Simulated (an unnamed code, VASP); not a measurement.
# How long does B3LYP take for MoP?

The system is a crystal of composition MoP. A relaxation of cell and atoms at the B3LYP level (2 atoms, 5×5×4 k mesh) finished in 76 s in the unnamed code, on 2 threads of an Intel Xeon at 2.5 GHz (Skylake/Cascade Lake).

Starting cell: 2 atoms, space group P-6m2, edges of 3.223, 3.223 and 3.191 Å, angles of 90°, 90° and 120°, 14.35 Å³ per atom. Relaxations of cell and atoms, computed with the unnamed code. Settings: no spin polarisation.

| Method | Basis | k mesh | Relaxed volume (Å³/atom) | Gap (eV) | Wall time | Hardware |
| --- | --- | --- | --- | --- | --- | --- |
| PBE | PAW, 420 eV | 10×10×8 | 14.53 | none | 27 s | 2 threads, Intel Xeon at 2.5 GHz (Skylake/Cascade Lake) |
| r²SCAN | PAW (an earlier set), 500 eV | 11×11×10 | 14.42 | none | 7.0 s | 2 threads, AMD EPYC 9R45 (Zen 5) |
| HF | PAW, 420 eV | 5×5×4 | 14.27 | none | 4.1 min | 2 threads, Intel Xeon at 2.5 GHz (Skylake/Cascade Lake) |
| B3LYP | PAW, 420 eV | 5×5×4 | 14.69 | none | 76 s | 2 threads, Intel Xeon at 2.5 GHz (Skylake/Cascade Lake) |
| PBE0 | PAW, 420 eV | 5×5×4 | 14.04 | none | 2.3 min | 2 threads, Intel Xeon at 2.5 GHz (Skylake/Cascade Lake) |
| PBEsol0 | PAW, 420 eV | 5×5×4 | 13.80 | none | 2.4 min | 2 threads, Intel Xeon at 2.5 GHz (Skylake/Cascade Lake) |

No ratio to PBE is drawn for the higher levels, since the runs differ in hardware or settings.

The cell is the same as at the start above. Single points with forces and stress, run with VASP 6.6.1. Settings: no spin polarisation.

| Method | Basis | k mesh | Gap (eV) | Pressure (GPa) | Hardware | Notes |
| --- | --- | --- | --- | --- | --- | --- |
| PBE | PAW (Mo_sv_GW, P_GW), 500 eV | 5×5×4 | none | 2.3 | 1 MPI rank, Intel Xeon Platinum 8375C (Ice Lake) |  |
| r²SCAN | PAW (Mo_sv, P), 520 eV | 10×10×8 | none | 0.9 | 1 MPI rank, Intel Xeon Platinum 8488C (Sapphire Rapids) | also fields on a grid |
| HF | PAW (Mo_sv, P), 400 eV | 5×5×4 | none | −2.0 | 1 MPI rank, Intel Xeon Platinum 8375C (Ice Lake) |  |
| B3LYP | PAW (Mo_sv, P), 400 eV | 5×5×4 | none | 6.0 | 1 MPI rank, Intel Xeon Platinum 8375C (Ice Lake) |  |

The cell is the same as above. Single points with forces and stress, run with the unnamed code. Settings: plane waves to 420 eV with PAW; no spin polarisation.

| Method | k mesh | Gap (eV) | Pressure (GPa) | Wall time | Hardware | Notes |
| --- | --- | --- | --- | --- | --- | --- |
| PBE | 10×10×8 | none | 2.5 | 7.3 s | 2 threads, Intel Xeon at 2.5 GHz (Skylake/Cascade Lake) | also fields on a grid |
| PBE0 | 6×6×6 | none | −4.7 | 15 s | 1 × NVIDIA H100 + 2 threads, AMD EPYC 7R13 (Zen 3) |  |

No cost ratio is given, since the runs differ in hardware and settings.

The B3LYP (unnamed code) run was launched with `dft run input.yaml --threads 2 --pin off --max-ram 5632MiB --backend cpu --events-out ev --progress --plain --runs-dir out`.

Times are wall-clock times, each measured once on a host shared with other jobs, which makes it rough. Other jobs may have used the GPU too. The unnamed code was a development build of December 2026, and later builds may differ in speed. The 5×5×4 mesh is coarse, and a denser one would cost more. Results belong to these settings; their convergence is not shown here.
